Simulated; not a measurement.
C15H21CoS6: results and run times by method

C15H21CoS6 has 43 atoms, and is taken here as neutral and with spin multiplicity 3, which need not be its ground state. A run at the RPA@PBE/def2-SVP level (454 basis functions) finished in 12 s, on one NVIDIA H100 GPU and 2 threads of an AMD EPYC 7R13 (Zen 3), building on an earlier run. Every run below took under a minute.

Neighbour distances: Co–S 2.20 to 2.37 Å, C–S 1.70 to 1.71 Å, C–C 1.41 to 1.51 Å, C–H 1.10 to 1.11 Å. Single points, computed with an electronic-structure code. Settings: unrestricted; no search from other starts. Each one ran with one NVIDIA H100 GPU and 2 threads of an AMD EPYC 7R13 (Zen 3).

Method     Basis                      Energy (hartree)  Correlation energy (hartree)  Wall time  Notes
PBE-D4     def2-TZVP (858 functions)  −4354.63686       –                             14 s       density fitting; started from an earlier run
B97M-V     def2-TZVP (858 functions)  −4355.68214       –                             27 s       density fitting; started from an earlier run
r²SCAN-D4  def2-TZVP (858 functions)  −4356.07972       –                             22 s       density fitting; started from an earlier run
HF         6-31G (282 functions)      −4345.98264       –                             7.5 s
B3LYP-D4   def2-TZVP (858 functions)  −4356.78286       –                             18 s       density fitting; started from an earlier run
BHLYP-D4   def2-TZVP (858 functions)  −4356.10552       –                             20 s       density fitting; started from an earlier run
PBE0-D4    def2-TZVP (858 functions)  −4354.81443       –                             27 s       density fitting; started from an earlier run
MP2        def2-SVP (454 functions)   −4348.54416       −3.15293                      15 s       50 frozen orbitals; started from an earlier run
RPA@PBE    def2-SVP (454 functions)   −4350.36822       −5.42434                      12 s       50 frozen orbitals; started from an earlier run

No ratio to PBE-D4/def2-TZVP is drawn for the higher levels, because of different settings or a start from an earlier run. ⟨S²⟩ of the unrestricted determinant reaches 3.72, against 2.00 for a pure spin state.

The RPA@PBE/def2-SVP run was launched with:
    dft run in.yaml --threads 2 --pin off --events-out ev --progress --plain --max-ram 20480MiB --backend cuda --devices 0, --max-vram 18GiB

Each time is the wall time of a single run on a shared host, where other jobs can slow it. Other jobs may have used the GPU too. The times of the program are those of a development build of December 2026. Results belong to these settings; their convergence is not shown here.
